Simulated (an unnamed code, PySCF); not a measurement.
Timings for C6H7N2P: r²SCAN, CCSD(T) and more

C6H7N2P (SMILES CCn1cpc(C#N)c1) has 16 atoms, and is taken here as neutral and with spin multiplicity 1. A run at the CCSD(T)/def2-SVP level (165 basis functions) finished in 59 s in the unnamed code, on 4 threads of an Arm Neoverse V1.

Neighbour distances: C–P 1.73 to 1.80 Å, C–N 1.16 to 1.47 Å, C–C 1.38 to 1.53 Å, C–H 1.09 to 1.10 Å. Single points, run with the unnamed code. Hardware for each run: 4 threads of an Arm Neoverse V1.

Method   Basis                       Energy (hartree)  Correlation energy (hartree)  Wall time  Notes
MP2      def2-TZVPP (388 functions)  −682.54005        −1.50667                      17 s       13 frozen orbitals
CCSD(T)  def2-SVP (165 functions)    −681.87954        −1.34218                      59 s       13 frozen orbitals

No cost ratio is given, since the runs differ in settings.

Another geometry was used too. Neighbour distances: C–P 1.71 to 1.78 Å, C–N 1.15 to 1.44 Å, C–C 1.38 to 1.53 Å, C–H 1.08 to 1.09 Å. TDDFT calculation with polarisability, computed with PySCF 2.14.0 (with in-house routines). Settings: def2-SVPD (240 functions); density fitting; PBE0 (6 singlets and 2 triplets). Result: lowest singlet excitation 5.20 eV, HOMO–LUMO gap 6.02 eV.

Neighbour distances: C–P 1.71 to 1.78 Å, C–N 1.15 to 1.44 Å, C–C 1.38 to 1.53 Å, C–H 1.08 to 1.09 Å. Single point, run with the unnamed code. Settings: def2-SVP (165 functions); no search from other starts. r²SCAN-D4 took 2.5 s on 4 threads of an Arm Neoverse V1. Result: energy −683.11109 hartree.

The CCSD(T)/def2-SVP run was launched with:
    dft run input.yaml --threads 4 --pin off --max-ram 7830MiB --events-out events.jsonl --progress --plain --runs-dir runs

Times are wall-clock times, each measured once on a shared host, where other jobs can slow it. The unnamed code was a development build of December 2026, and later builds may differ in speed. Unless noted, its times include a search for a lower state from other starts. Results belong to these settings; their convergence is not shown here.
